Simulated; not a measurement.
# What HF and r²SCAN cost for SnSiPH3

SnSiPH3 (SMILES [SiH]#[Sn][PH2]) has 6 atoms, and is taken here as neutral and with spin multiplicity 1. A run at the r²SCAN-D4/def2-SVP level (77 basis functions) needed 2.9 s, on 1 thread of an Intel Xeon Platinum 8259CL (Cascade Lake). Every run below took under ten seconds.

Neighbour distances: Sn–P 2.57 Å, Sn–Si 2.58 Å, P–H 1.37 to 1.38 Å, Si–H 1.51 Å. Single points, run with an electronic-structure code. Hardware for each run: 1 thread of an Intel Xeon Platinum 8259CL (Cascade Lake).
- r²SCAN-D4 (def2-SVP, 77 functions; no search from other starts; core potential): 2.9 s; energy −846.70563 hartree, HOMO–LUMO gap 1.31 eV
- HF (STO-3G, 48 functions): 1.7 s; energy −6587.45480 hartree

No cost ratio is given, since the runs differ in settings.

The r²SCAN-D4/def2-SVP run was launched with `dft run input.yaml --threads 1 --pin off --max-ram 2610MiB --events-out events.jsonl --progress --plain --runs-dir runs`.

Each time is the wall time of a single run on a host shared with other jobs, which makes it rough. The times of the program are those of a development build of December 2026. Unless noted, its times include a search for a lower state from other starts. Results belong to these settings; their convergence is not shown here.
